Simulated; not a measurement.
# Timings for AlC62: r²SCAN and HSE06

The system is a supercell of composition AlC62 with a charge of +2 per cell. A run at the HSE06 level (63 atoms, 1×1×1 shifted k mesh) took 3.3 min, on 7 threads of an Arm Neoverse V2. Every run below took under five minutes.

Cell: 63 atoms, edges of 7.108 Å, angles of 90°, 5.70 Å³ per atom. Single points with forces, populations and analysis of states, computed with an electronic-structure code. Settings: a 1×1×1 shifted k mesh; spin-polarised; symmetry off. Each run used 7 threads of an Arm Neoverse V2.

| Method | Basis | Gap (eV) | Largest force (eV/Å) | Net moment (μB) | Wall time |
| --- | --- | --- | --- | --- | --- |
| r²SCAN | PAW, 500 eV | 0.42 | 0.284 | 1.00 | 46 s |
| HSE06 | PAW, 420 eV | – | 0.848 | – | 3.3 min |

No cost ratio is given, since the runs differ in settings. At one k point in this cell, the results of HSE06 may be off.

The HSE06 run was launched with `dft run in.yaml --threads 7 --pin off --max-ram 13300MiB --runs-dir r --events-out ev --progress --plain`.

Times are wall-clock times, each measured once on a shared host, where other jobs can slow it. The times of the program are those of a development build of December 2026. With spin, its times can include a search for a lower state. Gaps lie between the cell's highest filled and lowest empty level on the k mesh. The 1×1×1 mesh is coarse, and a denser one would cost more. Some runs may not have reached the lowest state. Results belong to these settings; their convergence is not shown here.
